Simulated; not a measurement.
# C5H5FSe: results and run times by method

C5H5FSe (SMILES C#CC#CCF.[SeH2]) has 12 atoms, and is taken here as neutral and with spin multiplicity 1. A run at the r²SCAN-D4/def2-SVP level (141 basis functions) finished in 1.8 s, on 4 threads of an Arm Neoverse V2. Every run below took under ten seconds.

Neighbour distances: C–F 1.38 Å, C–C 1.20 to 1.44 Å, Se–H 1.43 to 1.44 Å, C–H 1.05 to 1.10 Å. No bond of normal length joins C5H3F and H2Se, which come within 3.06 Å. Single points, computed with an electronic-structure code. Each run used 4 threads of an Arm Neoverse V2.
- r²SCAN-D4 (def2-SVP, 141 functions; no search from other starts): 1.8 s; energy −2694.09721 hartree
- HF (STO-3G, 53 functions): 0.22 s; energy −2661.31205 hartree

No ratio is drawn from the two times, since the runs differ in settings.

The r²SCAN-D4/def2-SVP run was launched with `dft run input.yaml --threads 4 --pin off --max-ram 7830MiB --events-out events.jsonl --progress --plain --runs-dir runs`.

Each time is the wall time of a single run on a host shared with other jobs, which makes it rough. The times of the program are those of a development build of December 2026. Unless noted, its times include a search for a lower state from other starts. The results hold for the settings shown, and need not be converged.
